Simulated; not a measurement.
# Timings for Mn6: PBE, RPA@PBE and more

Mn6 has 6 atoms, and is taken here with a charge of −1 and with spin multiplicity 24, which need not be its ground state. A run at the RPA@PBE/def2-TZVPD level (288 basis functions) needed 1.7 min, on 4 threads of an Arm Neoverse V2, building on an earlier run. Every run below took under five minutes.

Neighbour distances: Mn–Mn 2.40 to 2.77 Å. Single points, computed with an electronic-structure code. Settings: unrestricted; no search from other starts. Hardware for each run: 4 threads of an Arm Neoverse V2.

| Method | Basis | Energy (hartree) | Correlation energy (hartree) | Wall time | Notes |
| --- | --- | --- | --- | --- | --- |
| PBE-D4 | def2-SVP (186 functions) | −6903.69554 | – | 2.9 min | started from an earlier run; also forces |
| r²SCAN-D4 | def2-SVP (186 functions) | −6904.97852 | – | 1.8 min | started from an earlier run |
| HF | STO-3G (108 functions) | −6825.81936 | – | 48 s |  |
| PBE0-D4 | def2-SVP (186 functions) | −6903.75144 | – | 43 s | started from an earlier run |
| MP2 | def2-TZVPD (288 functions) | −6901.10835 | −2.29975 | 2.5 min | 30 frozen orbitals; started from an earlier run |
| RPA@PBE | def2-TZVPD (288 functions) | −6902.12989 | −4.37817 | 1.7 min | 30 frozen orbitals; started from an earlier run |

No ratio to PBE-D4/def2-SVP is drawn for the higher levels, since the runs differ in settings. The highest filled level lies above zero in at least one run, where the extra charge is then held only by the finite basis. ⟨S²⟩ of the unrestricted determinant reaches 149.63, against 143.75 for a pure spin state.

The RPA@PBE/def2-TZVPD run was launched with `dft run in.yaml --threads 4 --pin off --events-out ev --progress --plain --max-ram 4787MiB`.

Each time is the wall time of a single run on a host shared with other jobs, which makes it rough. The times of the program are those of a development build of December 2026. Results belong to these settings; their convergence is not shown here.
